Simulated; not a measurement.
C2H4ClFSi: results and run times by method

C2H4ClFSi (SMILES CC=[Si](F)Cl) has 9 atoms, and is taken here as neutral and with spin multiplicity 1. A run at the r²SCAN-D4/def2-SVP level (98 basis functions) finished in 1.4 s, on 2 threads of an Arm Neoverse V2. Every run below took under ten seconds.

Neighbour distances include: Si–Cl 1.99 Å, Si–F 1.61 Å, Si–C 1.75 Å, C–C 1.51 Å. Single points, run with an electronic-structure code. Each run used 2 threads of an Arm Neoverse V2.

Method     Basis                    Energy (hartree)  Wall time  Notes
r²SCAN-D4  def2-SVP (98 functions)  −927.68051        1.4 s      no search from other starts
HF         STO-3G (37 functions)    −915.32654        0.12 s

No cost ratio is given, since the runs differ in settings.

The r²SCAN-D4/def2-SVP run was launched with:
    dft run input.yaml --threads 2 --pin off --max-ram 4350MiB --events-out events.jsonl --progress --plain --runs-dir runs

Each time is the wall time of a single run on a host shared with other jobs, which makes it rough. The program was a development build of December 2026, and later builds may differ in speed. Unless noted, its times include a search for a lower state from other starts. Results belong to these settings; their convergence is not shown here.
